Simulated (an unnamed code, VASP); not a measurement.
# Mg: results and run times by method

The system is Mg in a periodic box. A run at the HSE06 level (1 atom, 1×1×1 k mesh) took 2.2 min in VASP, with 1 MPI rank on an AMD EPYC 7R43 (Zen 3).

Cell: 1 atom, edges of 12.000, 12.300 and 12.600 Å, angles of 90°. Single points, run with VASP 6.6.1. Settings: a 1×1×1 k mesh; no spin polarisation.

| Method | Basis | Gap (eV) | Wall time | Hardware | Notes |
| --- | --- | --- | --- | --- | --- |
| PBE | PAW (Mg), 520 eV | 3.38 | 1.8 min | 1 MPI rank, Intel Xeon Platinum 8375C (Ice Lake) | also fields on a grid |
| r²SCAN | PAW (Mg), 580 eV | 3.66 | 16 min | 1 MPI rank, Intel Xeon Platinum 8259CL (Cascade Lake) | also fields on a grid |
| HSE06 | PAW (Mg), 520 eV | 3.94 | 2.2 min | 1 MPI rank, AMD EPYC 7R43 (Zen 3) |  |
| PBE0 | PAW (Mg), 520 eV | 4.68 | 2.4 min | 1 MPI rank, Intel Xeon Platinum 8481C (Sapphire Rapids) | also fields on a grid |

No ratio to PBE is drawn for r²SCAN, HSE06 or PBE0, since the runs differ in hardware and settings. From PBE to HSE06 the gap goes from 3.38 to 3.94 eV. The times of r²SCAN, HSE06 and PBE0 include a first step with PBE, which took 78 s, 31 s and 51 s.

The cell is the same as above. Single points with forces and fields on a grid, run with the unnamed code. Settings: a 1×1×1 k mesh; no spin polarisation.

| Method | Basis | Gap (eV) |
| --- | --- | --- |
| PBE | PAW, 420 eV | 3.38 |
| r²SCAN | PAW, 500 eV | 3.65 |
| PBE0 | PAW, 420 eV | 4.64 |

From PBE to PBE0 the gap goes from 3.38 to 4.64 eV.

Each step of the HSE06 run was launched with `mpirun -np 1 vasp_gam > vasp.out`.

Each time is the wall time of a single run on a host shared with other jobs, which makes it rough. Gaps lie between the cell's highest filled and lowest empty level on the k mesh. Results belong to these settings; their convergence is not shown here.
